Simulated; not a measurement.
How long does CCSD(T) take for MgAu?

MgAu (SMILES [Mg][Au]) has 2 atoms, and is taken here as neutral and with spin multiplicity 2. A run at the CCSD(T)/def2-QZVPP level (151 basis functions) needed 2.9 s, on one NVIDIA H100 GPU and 2 threads of an AMD EPYC 7R13 (Zen 3). Every run below took under a minute.

Neighbour distances: Mg–Au 2.47 Å. Single points, run with an electronic-structure code. Settings: unrestricted; core potential.

Method     Basis                       Energy (hartree)  Correlation energy (hartree)  Dipole (D)  Wall time  Hardware                                            Notes
LDA        def2-TZVPP (88 functions)   −334.69728        –                             –           0.71 s     2 threads, AMD EPYC 7R13 (Zen 3)
revPBE-D4  def2-TZVPP (88 functions)   −335.88483        –                             –           1.3 s      2 threads, AMD EPYC 7R13 (Zen 3)
B97M-V     def2-TZVPP (88 functions)   −335.76943        –                             –           3.8 s      2 threads, AMD EPYC 7R13 (Zen 3)
r²SCAN-D4  def2-TZVPP (88 functions)   −335.86640        –                             2.29        3.0 s      2 threads, AMD EPYC 7R13 (Zen 3)                    also forces
HSE06-D4   def2-TZVPP (88 functions)   −335.71811        –                             –           2.2 s      2 threads, AMD EPYC 7R13 (Zen 3)
LC-ωPBE    def2-TZVPP (88 functions)   −335.75378        –                             –           2.2 s      2 threads, AMD EPYC 7R13 (Zen 3)
PBE0-D4    def2-TZVPP (88 functions)   −335.72363        –                             –           1.3 s      2 threads, AMD EPYC 7R13 (Zen 3)
PBE-QIDH   def2-TZVPP (88 functions)   −335.56078        –                             –           2.4 s      2 threads, AMD EPYC 7R13 (Zen 3)                    1 frozen orbital
RPA@PBE    def2-TZVPP (88 functions)   −335.48438        −1.08997                      –           3.2 s      2 threads, AMD EPYC 7R13 (Zen 3)                    1 frozen orbital
CCSD(T)    def2-TZVPP (88 functions)   −335.21937        −0.79623                      –           14 s       2 threads, AMD EPYC 7R13 (Zen 3)                    1 frozen orbital
CCSD(T)    def2-QZVPP (151 functions)  −335.35312        −0.92060                      –           2.9 s      1 × NVIDIA H100 + 2 threads, AMD EPYC 7R13 (Zen 3)  1 frozen orbital

No ratio to LDA/def2-TZVPP is drawn for the higher levels, because of different hardware or settings or searches for a lower state.

The CCSD(T)/def2-QZVPP run was launched with:
    dft run in.yaml --threads 2 --pin off --events-out ev --progress --plain --max-ram 20480MiB --backend cuda --devices 0, --max-vram 18GiB

Each time is the wall time of a single run on a shared host, where other jobs can slow it. Other jobs may have used the GPU too. The program was a development build of December 2026, and later builds may differ in speed. Unless noted, its times include a search for a lower state from other starts. Results belong to these settings; their convergence is not shown here.
